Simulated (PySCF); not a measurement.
# C8H20B: results and run times by method

C8H20B (SMILES [BH3-]C(C)C(C)CC(C)C) has 29 atoms, and is taken here with a charge of −1 and with spin multiplicity 1. A run at the ωB97X-D3(BJ)/ma-def2-SVP level (262 basis functions) finished in 26 s in PySCF, on 1 thread of an Arm Neoverse V2. Every run below took under a minute.

Neighbour distances: C–C 1.53 to 1.55 Å, B–C 1.65 Å, C–H 1.10 to 1.11 Å, B–H 1.25 Å. Single points, run with PySCF 2.14.0 (with in-house routines). Settings: density fitting. Each one ran with 1 thread of an Arm Neoverse V2.
- BP86-D3(BJ) (cc-pVDZ, 226 functions): 42 s; energy −341.78961 hartree, HOMO–LUMO gap 4.71 eV
- ωB97X-D3(BJ) (ma-def2-SVP, 262 functions): 26 s; energy −341.76657 hartree, HOMO–LUMO gap 8.69 eV

No ratio is drawn from the two times, since the runs differ in settings.

Times are wall-clock times, each measured once on a shared host, where other jobs can slow it. Results belong to these settings; their convergence is not shown here.
